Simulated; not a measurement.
# How long does HSE06 take for Mo25Te47?

The system is a supercell of composition Mo25Te47 with a charge of +1 per cell. A run at the HSE06 level (72 atoms, 1×1×1 shifted k mesh) needed 4.5 min, on one NVIDIA H100 GPU and 4 threads of an AMD EPYC 7R13 (Zen 3), building on an earlier run. Every run below took under five minutes.

Cell: 72 atoms, edges of 12.031, 12.031 and 13.773 Å, angles of 90°, 90° and 120°, 23.98 Å³ per atom. Single points with forces, computed with an electronic-structure code. Settings: spin-polarised; total moment held. Each one ran with one NVIDIA H100 GPU and 4 threads of an AMD EPYC 7R13 (Zen 3).

| Method | Basis | k mesh | Gap (eV) | Largest force (eV/Å) | Net moment (μB) | Wall time | Notes |
| --- | --- | --- | --- | --- | --- | --- | --- |
| PBE | PAW (an earlier set), 420 eV | 2×2×2 shifted | 0.14 | 0.120 | 1.00 | 81 s | started from an earlier run; also populations, field gradients and analysis of states |
| r²SCAN | PAW (an earlier set), 500 eV | 2×2×2 shifted | 0.29 | 0.373 | 1.00 | 51 s |  |
| HSE06 | PAW (an earlier set), 420 eV | 1×1×1 shifted | – | 0.739 | – | 4.5 min | started from an earlier run; also populations, field gradients and analysis of states |

No ratio to PBE is drawn for r²SCAN or HSE06, since the runs differ in settings. At one k point in this cell, the results of HSE06 may be off.

Times are wall-clock times, each measured once on a shared host, where other jobs can slow it. Other jobs may have used the GPU too. The program was a development build of December 2026, and later builds may differ in speed. With spin, its times can include a search for a lower state. Gaps lie between the cell's highest filled and lowest empty level on the k mesh. Results belong to these settings; their convergence is not shown here.
